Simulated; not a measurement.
# How long does PBE0 take for Si2H6Se?

Si2H6Se has 9 atoms, and is taken here with a charge of +1 and with spin multiplicity 2. A run at the PBE0-D4/def2-TZVP level (158 basis functions) took 4.0 s, on 4 threads of an Arm Neoverse V1, building on an earlier run.

Neighbour distances: Si–Se 2.29 Å, Si–H 1.49 Å. Single points, computed with an electronic-structure code. Settings: def2-TZVP (158 functions); unrestricted; no search from other starts; started from an earlier run. Each run used 4 threads of an Arm Neoverse V1.

| Method | Energy (hartree) | Wall time |
| --- | --- | --- |
| PBE-D4 | −2983.20189 | 3.0 s |
| r²SCAN-D4 | −2983.80096 | 7.5 s |
| PBE0-D4 | −2983.33910 | 4.0 s |

No ratio to PBE-D4 is drawn for r²SCAN-D4 or PBE0-D4, because of a start from an earlier run.

The PBE0-D4 run was launched with `dft run in.yaml --threads 4 --pin off --events-out ev --progress --plain --max-ram 3916MiB`.

Times are wall-clock times, each measured once on a shared host, where other jobs can slow it. The times of the program are those of a development build of December 2026. Results belong to these settings; their convergence is not shown here.
